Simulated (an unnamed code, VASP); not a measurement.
# TiSn7O16: results and run times by method

The system is a periodic cell of composition TiSn7O16. A run at the HSE06 level (72 atoms, 1×1×1 k mesh) needed 5.0 min in the unnamed code, on 7 threads of an Arm Neoverse V2.

Cell: 72 atoms, space group P1, edges of 9.509, 9.512 and 9.518 Å, angles of 90°, 11.96 Å³ per atom. Single point with forces, populations and analysis of states, computed with the unnamed code. Settings: plane waves to 420 eV with PAW; a 1×1×1 k mesh; no spin polarisation. HSE06 took 5.0 min on 7 threads of an Arm Neoverse V2. Result: gap 3.25 eV, largest force 0.277 eV/Å.

The cell is the same as above. Single point with forces and stress, computed with VASP 6.6.1. Settings: plane waves to 520 eV with PAW (O, Sn_d, Ti_sv); a 1×1×1 shifted k mesh; no spin polarisation. PBEsol result: gap 2.68 eV, pressure 0.6 GPa, largest force 0.030 eV/Å.

The HSE06 run was launched with `dft run in.yaml --threads 7 --pin off --max-ram 13300MiB --runs-dir r --events-out ev --progress --plain`.

Each time is the wall time of a single run on a host shared with other jobs, which makes it rough. The unnamed code was a development build of December 2026, and later builds may differ in speed. Gaps are read on the k mesh, which can miss the band edges. Results belong to these settings; their convergence is not shown here.
